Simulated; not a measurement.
# How long does CCSD(T) take for Pb2S?

Pb2S has 3 atoms, and is taken here with a charge of +1 and with spin multiplicity 2. A run at the CCSD(T)/def2-TZVPP level (142 basis functions) finished in 33 s, on 4 threads of an Arm Neoverse V1, building on an earlier run. Every run below took under a minute.

Neighbour distances: Pb–Pb 3.38 Å, Pb–S 2.52 Å. Single points, run with an electronic-structure code. Settings: unrestricted; no search from other starts; core potential; started from an earlier run. Each one ran with 4 threads of an Arm Neoverse V1.

| Method | Basis | Energy (hartree) | Correlation energy (hartree) | Wall time | Notes |
| --- | --- | --- | --- | --- | --- |
| LDA | def2-TZVP (137 functions) | −781.91588 | – | 1.1 s |  |
| BLYP-D4 | def2-TZVP (137 functions) | −783.77499 | – | 2.5 s |  |
| r²SCAN-D4 | def2-TZVP (137 functions) | −783.95483 | – | 6.0 s |  |
| B3LYP-D4 | def2-TZVP (137 functions) | −783.95956 | – | 3.3 s |  |
| CAM-B3LYP-D4 | def2-TZVP (137 functions) | −783.73751 | – | 3.8 s |  |
| PBE0-D4 | def2-TZVP (137 functions) | −783.66479 | – | 3.1 s |  |
| MP2 | def2-TZVP (137 functions) | −782.00626 | −0.92370 | 2.5 s | 13 frozen orbitals |
| RPA@PBE | def2-TZVP (137 functions) | −782.24296 | −1.21143 | 4.1 s | 13 frozen orbitals |
| CCSD(T) | def2-TZVPP (142 functions) | −781.98922 | −0.90662 | 33 s | 13 frozen orbitals |

No ratio to LDA/def2-TZVP is drawn for the higher levels, because of different settings or a start from an earlier run.

The CCSD(T)/def2-TZVPP run was launched with `dft run in.yaml --threads 4 --pin off --events-out ev --progress --plain --max-ram 3916MiB`.

Each time is the wall time of a single run on a shared host, where other jobs can slow it. The times of the program are those of a development build of December 2026. The results hold for the settings shown, and need not be converged.
